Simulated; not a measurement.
# KPbO3 at 4 levels of theory: results, times and hardware

The system is a crystal of composition KPbO3. A run at the HSE06 level (5 atoms, 4×4×4 k mesh) needed 47 s, on one NVIDIA H100 GPU and 2 threads of an AMD EPYC 7R13 (Zen 3). Every run below took under a minute.

Cell: 5 atoms, space group Pm-3m, edges of 4.361 Å, angles of 90°, 16.59 Å³ per atom. Single points with forces and stress, run with an electronic-structure code. Settings: no spin polarisation.
- PBE (plane waves to 420 eV with PAW; 6×6×6 mesh): 1.1 s on 2 threads of an Arm Neoverse V2; no gap, pressure −0.6 GPa
- r²SCAN (plane waves to 500 eV with PAW; 6×6×6 mesh; also bands on a path and fields on a grid): 14 s on 2 threads of an Intel Xeon at 2.5 GHz (Skylake/Cascade Lake); no gap, pressure −5.2 GPa
- HSE06 (plane waves to 420 eV with PAW; 4×4×4 mesh; also bands on a path and fields on a grid): 47 s on one NVIDIA H100 GPU and 2 threads of an AMD EPYC 7R13 (Zen 3); no gap, pressure −7.1 GPa
- PBE0 (plane waves to 420 eV with PAW; 4×4×4 mesh): 24 s on one NVIDIA H100 GPU and 2 threads of an AMD EPYC 7R13 (Zen 3); no gap, pressure −7.4 GPa

No ratio to PBE is drawn for r²SCAN, HSE06 or PBE0, since the runs differ in hardware and settings.

The starting cell is the same as above. Relaxations of cell and atoms, run with an electronic-structure code. Settings: no spin polarisation.
- PBE (plane waves to 420 eV with PAW; 8×8×8 mesh): 17 s on 1 thread of an Intel Xeon at 2.6 GHz (Ice Lake); relaxed volume 16.46 Å³/atom, no gap
- r²SCAN (plane waves to 500 eV with PAW; 6×6×6 mesh; also fields on a grid): 16 s on 2 threads of an Arm Neoverse V1; relaxed volume 15.51 Å³/atom, no gap

No ratio is drawn from the two times, since the runs differ in hardware and settings.

The r²SCAN (relaxation) run was launched with `dft run input.yaml --threads 2 --pin off --max-ram 5632MiB --backend cpu --events-out ev --progress --plain --runs-dir out`.

Each time is the wall time of a single run on a shared host, where other jobs can slow it. Other jobs may have used the GPU too. The times of the program are those of a development build of December 2026. Results belong to these settings; their convergence is not shown here.
